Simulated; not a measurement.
# What PBE and CCSD(T) cost for BHOBrF

BHOBrF has 5 atoms, and is taken here as neutral and with spin multiplicity 1. A run at the CCSD(T)/def2-TZVPP level (155 basis functions) finished in 42 s, on 2 threads of an Arm Neoverse V2. Every run below took under a minute.

Neighbour distances: B–F 1.28 Å, B–O 1.21 Å, Br–H 1.43 Å. No bond of normal length joins BOF and HBr, which come within 1.96 Å. Single points, computed with an electronic-structure code. Each run used 2 threads of an Arm Neoverse V2.

| Method | Basis | Energy (hartree) | Correlation energy (hartree) | HOMO–LUMO gap (eV) | Wall time | Notes |
| --- | --- | --- | --- | --- | --- | --- |
| LDA | def2-TZVPP (155 functions) | −2769.84533 | – | – | 0.80 s |  |
| PBE-D4 | def2-TZVPP (155 functions) | −2774.25940 | – | – | 1.2 s |  |
| B97M-V | def2-TZVPP (155 functions) | −2774.34595 | – | – | 5.5 s |  |
| r²SCAN-D4 | def2-TZVPP (155 functions) | −2774.74605 | – | – | 2.5 s |  |
| B3LYP-D4 | def2-TZVPP (155 functions) | −2774.89609 | – | – | 1.9 s |  |
| PBE0-D4 | def2-TZVPP (155 functions) | −2774.34651 | – | 7.17 | 1.9 s |  |
| ωB97M-V | def2-TZVPP (155 functions) | −2774.65910 | – | – | 6.5 s |  |
| PBE-QIDH | def2-TZVPP (155 functions) | −2774.01095 | – | – | 3.4 s | 12 frozen orbitals |
| MP2 | def2-QZVPP (290 functions) | −2773.45564 | −1.22499 | – | 10 s | 12 frozen orbitals |
| RPA@PBE | def2-TZVPP (155 functions) | −2773.40748 | −1.28512 | – | 3.0 s | 12 frozen orbitals |
| CCSD(T) | def2-TZVPP (155 functions) | −2773.06532 | −0.89389 | – | 42 s | 12 frozen orbitals |

With matching settings and hardware, PBE-QIDH/def2-TZVPP took about 2.8 times as long as PBE-D4/def2-TZVPP, RPA@PBE/def2-TZVPP about 2.5 times and CCSD(T)/def2-TZVPP about 35 times. No ratio to PBE-D4/def2-TZVPP is drawn for MP2/def2-QZVPP, since the runs differ in settings.

The CCSD(T)/def2-TZVPP run was launched with `dft run in.yaml --threads 2 --pin off --events-out ev --progress --plain --max-ram 4352MiB`.

Times are wall-clock times, each measured once on a host shared with other jobs, which makes it rough. The times of the program are those of a development build of December 2026. Unless noted, its times include a search for a lower state from other starts. The results hold for the settings shown, and need not be converged.
